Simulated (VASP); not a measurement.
Timings for Ni2Si: PBE and r²SCAN

The system is a crystal of composition Ni2Si. A relaxation of cell and atoms at the r²SCAN level (3 atoms, 6×6×6 k mesh) finished in 7.3 min in VASP, with 1 MPI rank on an Intel Xeon 6975P-C (Granite Rapids). Every run below took under ten minutes.

Starting cell: 3 atoms, space group P6/mmm, edges of 3.218, 3.218 and 3.475 Å, angles of 90°, 90° and 120°, 10.39 Å³ per atom. Relaxations of cell and atoms, computed with VASP 6.6.1. Settings: plane waves to 600 eV with PAW (Ni, Si); a 6×6×6 k mesh; no spin polarisation. Each one ran with 1 MPI rank on an Intel Xeon 6975P-C (Granite Rapids).

Method  Relaxed volume (Å³/atom)  Gap (eV)  Wall time
PBE     11.29                     none      1.9 min
r²SCAN  10.85                     none      7.3 min

No cost ratio is given, because of possibly different numbers of steps. The cell relaxes to 10.85 Å³ per atom with r²SCAN, against 11.29 with PBE. The time of r²SCAN includes a first step with PBE, which took 7.2 s.

Each step of the r²SCAN run was launched with:
    mpirun -np 1 vasp_std > vasp.out

Each time is the wall time of a single run on a host shared with other jobs, which makes it rough. The results hold for the settings shown, and need not be converged.
